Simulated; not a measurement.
# Timings for CH3Cl2CuSi: HF and r²SCAN

CH3Cl2CuSi (SMILES [CH3][Cu-][Si+](Cl)Cl) has 8 atoms, and is taken here as neutral and with spin multiplicity 1. A run at the r²SCAN-D4/def2-SVP level (114 basis functions) took 2.9 s, on 2 threads of an Arm Neoverse V1. Every run below took under ten seconds.

Neighbour distances: Cu–Si 2.23 Å, Cu–C 2.02 Å, Si–Cl 2.04 Å, C–H 1.10 Å. Single points, computed with an electronic-structure code. Hardware for each run: 2 threads of an Arm Neoverse V1.

| Method | Basis | Energy (hartree) | Wall time | Notes |
| --- | --- | --- | --- | --- |
| r²SCAN-D4 | def2-SVP (114 functions) | −2889.63149 | 2.9 s | no search from other starts |
| HF | STO-3G (53 functions) | −2854.29313 | 2.4 s |  |

No cost ratio is given, since the runs differ in settings.

The r²SCAN-D4/def2-SVP run was launched with `dft run input.yaml --threads 2 --pin off --max-ram 4350MiB --events-out events.jsonl --progress --plain --runs-dir runs`.

Times are wall-clock times, each measured once on a shared host, where other jobs can slow it. The program was a development build of December 2026, and later builds may differ in speed. Unless noted, its times include a search for a lower state from other starts. Results belong to these settings; their convergence is not shown here.
